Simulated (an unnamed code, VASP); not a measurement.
# How long does HSE06 take for Sr3Ca3Ti6O18?

The system is an interface cell of composition Sr3Ca3Ti6O18. A run at the HSE06 level (30 atoms, 6×6×1 k mesh) finished in 5.2 min in the unnamed code, on 4 threads of an Intel Xeon at 2.7 GHz.

Cell: 30 atoms, edges of 3.891, 3.891 and 23.145 Å, angles of 90°. Single point with fields on a grid, computed with the unnamed code. Settings: plane waves to 420 eV with PAW (an earlier set); a 6×6×1 k mesh; no spin polarisation. HSE06 took 5.2 min on 4 threads of an Intel Xeon at 2.7 GHz. Result: gap 3.33 eV.

The cell is the same as above. Single point with forces, stress and fields on a grid, run with VASP 6.6.1. Settings: plane waves to 520 eV with PAW (Ca_sv, O, Sr_sv, Ti_sv); a 6×6×2 k mesh; no spin polarisation; PBEsol. Result: gap 1.79 eV, largest force 0.014 eV/Å.

The HSE06 run was launched with `dft run input.yaml --threads 4 --pin off --max-ram 12288MiB --backend cpu --events-out ev --progress --plain --runs-dir out`.

Times are wall-clock times, each measured once on a shared host, where other jobs can slow it. The times of the unnamed code are those of a development build of December 2026. Gaps lie between the cell's highest filled and lowest empty level on the k mesh. The results hold for the settings shown, and need not be converged.
